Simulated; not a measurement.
# Timings for Si3Te6: PBE, PBE0 and more

Si3Te6 has 9 atoms, and is taken here with a charge of +1 and with spin multiplicity 2. A run at the PBE0-D4/def2-SVP level (210 basis functions) finished in 42 s, on 4 threads of an Arm Neoverse V2. Every run below took under a minute.

Neighbour distances: Te–Te 2.97 to 3.20 Å, Si–Te 2.33 to 2.79 Å. Single points, computed with an electronic-structure code. Settings: def2-SVP (210 functions); unrestricted; no search from other starts; core potential. Each one ran with 4 threads of an Arm Neoverse V2.
- PBE-D4 (started from an earlier run): 13 s; energy −2475.87247 hartree
- BHLYP-D4 (started from an earlier run): 48 s; energy −2475.95216 hartree
- PBE0-D4: 42 s; energy −2476.01814 hartree

No ratio to PBE-D4 is drawn for BHLYP-D4 or PBE0-D4, because of different settings or a start from an earlier run.

The PBE0-D4 run was launched with `dft run in.yaml --threads 4 --pin off --events-out ev --progress --plain --max-ram 6963MiB`.

Times are wall-clock times, each measured once on a shared host, where other jobs can slow it. The program was a development build of December 2026, and later builds may differ in speed. The results hold for the settings shown, and need not be converged.
